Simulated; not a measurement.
# C4H4O3S2: results and run times by method

C4H4O3S2 (SMILES C#CC(=S)CS(=O)(=O)O) has 13 atoms, and is taken here as neutral and with spin multiplicity 1. A run at the r²SCAN-D4/def2-SVP level (154 basis functions) finished in 2.4 s, on 4 threads of an Arm Neoverse V1. Every run below took under ten seconds.

Neighbour distances include: S–O 1.42 to 1.59 Å, C–S 1.64 to 1.84 Å, C–C 1.20 to 1.47 Å, O–H 0.97 Å. Single points, computed with an electronic-structure code. Hardware for each run: 4 threads of an Arm Neoverse V1.

| Method | Basis | Energy (hartree) | Wall time | Notes |
| --- | --- | --- | --- | --- |
| r²SCAN-D4 | def2-SVP (154 functions) | −1175.94109 | 2.4 s | no search from other starts |
| HF | STO-3G (57 functions) | −1159.25136 | 0.30 s |  |

No cost ratio is given, since the runs differ in settings.

The r²SCAN-D4/def2-SVP run was launched with `dft run input.yaml --threads 4 --pin off --max-ram 7830MiB --events-out events.jsonl --progress --plain --runs-dir runs`.

Times are wall-clock times, each measured once on a shared host, where other jobs can slow it. The program was a development build of December 2026, and later builds may differ in speed. Unless noted, its times include a search for a lower state from other starts. The results hold for the settings shown, and need not be converged.
